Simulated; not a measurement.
How long does PBE0 take for BSiF?

BSiF (SMILES B#[Si]F) has 3 atoms, and is taken here as neutral and with spin multiplicity 1. A geometry optimisation at the PBE0/def2-TZVP level (99 basis functions) needed 24 s, on 1 thread of an Intel Xeon 6975P-C (Granite Rapids).

Neighbour distances: Si–F 1.64 Å, B–Si 1.79 Å. Single points, run with an electronic-structure code. Each run used 1 thread of an Intel Xeon at 2.5 GHz (Skylake/Cascade Lake).

Method     Basis                    Energy (hartree)  Wall time  Notes
r²SCAN-D4  def2-SVP (46 functions)  −413.68803        1.9 s      no search from other starts
HF         STO-3G (19 functions)    −407.67228        0.44 s

No cost ratio is given, since the runs differ in settings.

Neighbour distances at the start: Si–F 1.63 Å, B–Si 1.79 Å. Geometry optimisation, computed with an electronic-structure code. Settings: def2-TZVP (99 functions). PBE0 took 24 s on 1 thread of an Intel Xeon 6975P-C (Granite Rapids). Result: energy −413.81466 hartree, dipole 1.16 D.

The PBE0/def2-TZVP run was launched with:
    dft run in.yaml --threads 1 --pin off --events-out ev --progress --plain --max-ram 2176MiB

Each time is the wall time of a single run on a host shared with other jobs, which makes it rough. The times of the program are those of a development build of December 2026. Unless noted, its times include a search for a lower state from other starts. Results belong to these settings; their convergence is not shown here.
